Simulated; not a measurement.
How long does CCSD(T) take for C5H6OS2?

C5H6OS2 (SMILES CC(=S)CSC#CO) has 14 atoms, and is taken here as neutral and with spin multiplicity 1. A run at the CCSD(T)/def2-SVP level (150 basis functions) finished in 66 s, on 2 threads of an Intel Xeon at 2.7 GHz. Every run below took under five minutes.

Neighbour distances include: C–S 1.64 to 1.87 Å, C–O 1.30 Å, C–C 1.22 to 1.50 Å, O–H 0.97 Å. Single points, run with an electronic-structure code. Hardware for each run: 2 threads of an Intel Xeon at 2.7 GHz.

Method   Basis                       Energy (hartree)  Correlation energy (hartree)  Wall time  Notes
MP2      def2-TZVPP (354 functions)  −1064.15610       −1.38538                      32 s       16 frozen orbitals
CCSD(T)  def2-SVP (150 functions)    −1063.39915       −1.21288                      66 s       16 frozen orbitals

No cost ratio is given, since the runs differ in settings.

Another geometry was used too. Neighbour distances include: C–S 1.63 to 1.86 Å, C–O 1.30 Å, C–C 1.21 to 1.49 Å, O–H 0.97 Å. Single point, computed with an electronic-structure code. Settings: def2-SVP (150 functions); no search from other starts. r²SCAN-D4 took 3.9 s on 2 threads of an Intel Xeon at 2.7 GHz. Result: energy −1064.99145 hartree, HOMO–LUMO gap 2.33 eV.

The CCSD(T)/def2-SVP run was launched with:
    dft run input.yaml --threads 2 --pin off --max-ram 5220MiB --events-out events.jsonl --progress --plain --runs-dir runs

Each time is the wall time of a single run on a shared host, where other jobs can slow it. The program was a development build of December 2026, and later builds may differ in speed. Unless noted, its times include a search for a lower state from other starts. The results hold for the settings shown, and need not be converged.
